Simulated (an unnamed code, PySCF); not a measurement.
# What r²SCAN and CCSD(T) cost for C4H5BrO2

C4H5BrO2 (SMILES CC(=O)OC=CBr) has 12 atoms, and is taken here as neutral and with spin multiplicity 1. A run at the CCSD(T)/def2-SVP level (141 basis functions) finished in 29 s in the unnamed code, on 4 threads of an Arm Neoverse V2.

Neighbour distances: C–Br 1.88 Å, C–O 1.21 to 1.39 Å, C–C 1.34 to 1.50 Å, C–H 1.10 to 1.11 Å. Single points, computed with the unnamed code. Each run used 4 threads of an Arm Neoverse V2.
- MP2 (def2-TZVPP, 304 functions; 15 frozen orbitals): 7.2 s; energy −2878.00980 hartree, correlation energy −1.38094 hartree
- CCSD(T) (def2-SVP, 141 functions; 15 frozen orbitals): 29 s; energy −2877.15810 hartree, correlation energy −1.20049 hartree

No cost ratio is given, since the runs differ in settings.

Another geometry was used too. Neighbour distances: C–Br 1.88 Å, C–O 1.20 to 1.37 Å, C–C 1.32 to 1.50 Å, C–H 1.08 to 1.09 Å. TDDFT calculation with polarisability, computed with PySCF 2.14.0 (with in-house routines). Settings: def2-SVPD (207 functions); density fitting; PBE0 (6 singlets and 2 triplets). Result: lowest singlet excitation 5.47 eV, HOMO–LUMO gap 6.27 eV.

Another geometry was used too. Neighbour distances: C–Br 1.88 Å, C–O 1.20 to 1.37 Å, C–C 1.33 to 1.50 Å, C–H 1.08 to 1.09 Å. Single point, run with the unnamed code. Settings: def2-SVP (141 functions); no search from other starts. r²SCAN-D4 took 1.4 s on 4 threads of an Arm Neoverse V2. Result: energy −2879.30799 hartree.

The CCSD(T)/def2-SVP run was launched with `dft run input.yaml --threads 4 --pin off --max-ram 7830MiB --events-out events.jsonl --progress --plain --runs-dir runs`.

Each time is the wall time of a single run on a host shared with other jobs, which makes it rough. The unnamed code was a development build of December 2026, and later builds may differ in speed. Unless noted, its times include a search for a lower state from other starts. The results hold for the settings shown, and need not be converged.
